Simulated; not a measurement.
# How long does CCSD(T) take for C4H6BF3?

C4H6BF3 (SMILES CCC(=CF)B(F)F) has 14 atoms, and is taken here as neutral and with spin multiplicity 1. A run at the CCSD(T)/def2-SVP level (142 basis functions) took 39 s, on 4 threads of an Arm Neoverse V2.

Neighbour distances include: C–F 1.33 Å, B–F 1.32 to 1.33 Å, C–C 1.34 to 1.53 Å, B–C 1.55 Å. Single points, computed with an electronic-structure code. Hardware for each run: 4 threads of an Arm Neoverse V2.
- MP2 (def2-TZVPP, 332 functions; 8 frozen orbitals): 9.3 s; energy −479.78018 hartree, correlation energy −1.49654 hartree
- CCSD(T) (def2-SVP, 142 functions; 8 frozen orbitals): 39 s; energy −478.96855 hartree, correlation energy −1.25765 hartree

No cost ratio is given, since the runs differ in settings.

Another geometry was used too. Neighbour distances include: C–F 1.33 Å, B–F 1.31 to 1.32 Å, C–C 1.33 to 1.53 Å, B–C 1.56 Å. Single point, computed with an electronic-structure code. Settings: def2-SVP (142 functions); no search from other starts. r²SCAN-D4 took 1.8 s on 4 threads of an Arm Neoverse V2. Result: energy −479.92606 hartree.

The CCSD(T)/def2-SVP run was launched with `dft run input.yaml --threads 4 --pin off --max-ram 7830MiB --events-out events.jsonl --progress --plain --runs-dir runs`.

Each time is the wall time of a single run on a shared host, where other jobs can slow it. The program was a development build of December 2026, and later builds may differ in speed. Unless noted, its times include a search for a lower state from other starts. The results hold for the settings shown, and need not be converged.
